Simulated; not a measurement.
# Al31SiP32: results and run times by method

The system is a supercell of composition Al31SiP32. A run at the HSE06 level (64 atoms, 1×1×1 shifted k mesh) needed 20 s, on one NVIDIA GB200 GPU and 8 threads of an Arm Neoverse V2. Every run below took under a minute.

Cell: 64 atoms, edges of 10.940 Å, angles of 90°, 20.46 Å³ per atom. Single point with forces, populations and analysis of states, run with an electronic-structure code. Settings: plane waves to 420 eV with PAW; a 1×1×1 shifted k mesh; spin-polarised; symmetry off. HSE06 took 20 s on one NVIDIA GB200 GPU and 8 threads of an Arm Neoverse V2. Result: largest force 0.040 eV/Å.

At one k point in this cell, the results of HSE06 may be off.

Starting cell: 64 atoms, edges of 10.940 Å, angles of 90°, 20.46 Å³ per atom. Its atoms' positions may differ from those above. Relaxation of the atoms, run with an electronic-structure code. Further output: populations. Settings: plane waves to 420 eV with PAW; a 1×1×1 shifted k mesh; spin-polarised; symmetry off. PBEsol took 4.9 s on one NVIDIA GB200 GPU and 8 threads of an Arm Neoverse V2. Result: gap 0.14 eV, net moment 1.00 μB.

The HSE06 run was launched with `dft run in.yaml --threads 8 --pin off --max-ram 118750MiB --runs-dir r --events-out ev --progress --plain --backend cuda --devices 0, --max-vram 170GiB`.

Times are wall-clock times, each measured once on a host shared with other jobs, which makes it rough. Other jobs may have used the GPU too. The program was a development build of December 2026, and later builds may differ in speed. With spin, its times can include a search for a lower state. Gaps lie between the cell's highest filled and lowest empty level on the k mesh. Results belong to these settings; their convergence is not shown here.
